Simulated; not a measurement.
Timings for La2ZrO4: PBE and r²SCAN

The system is a crystal of composition La2ZrO4. A run at the r²SCAN level (14 atoms, 6×4×10 k mesh) took 2.7 min, on 1 thread of an Arm Neoverse V2. Every run below took under five minutes.

Cell: 14 atoms, space group Pbam, edges of 6.297, 9.802 and 3.460 Å, angles of 90°, 15.26 Å³ per atom. Single points with forces and stress, run with an electronic-structure code. Settings: a 6×4×10 k mesh; no spin polarisation. Hardware for each run: 1 thread of an Arm Neoverse V2.

Method  Basis        Gap (eV)  Pressure (GPa)  Largest force (eV/Å)  Wall time  Notes
PBE     PAW, 420 eV  none      0.0             0.005                 4.6 min    also bands on a path, DOS, populations and fields on a grid
r²SCAN  PAW, 500 eV  none      −1.7            0.209                 2.7 min

No ratio is drawn from the two times, since the runs differ in settings.

The r²SCAN run was launched with:
    dft run input.yaml --threads 1 --pin off --max-ram 2560MiB --backend cpu --events-out ev --progress --plain --runs-dir out

Times are wall-clock times, each measured once on a shared host, where other jobs can slow it. The program was a development build of December 2026, and later builds may differ in speed. The results hold for the settings shown, and need not be converged.
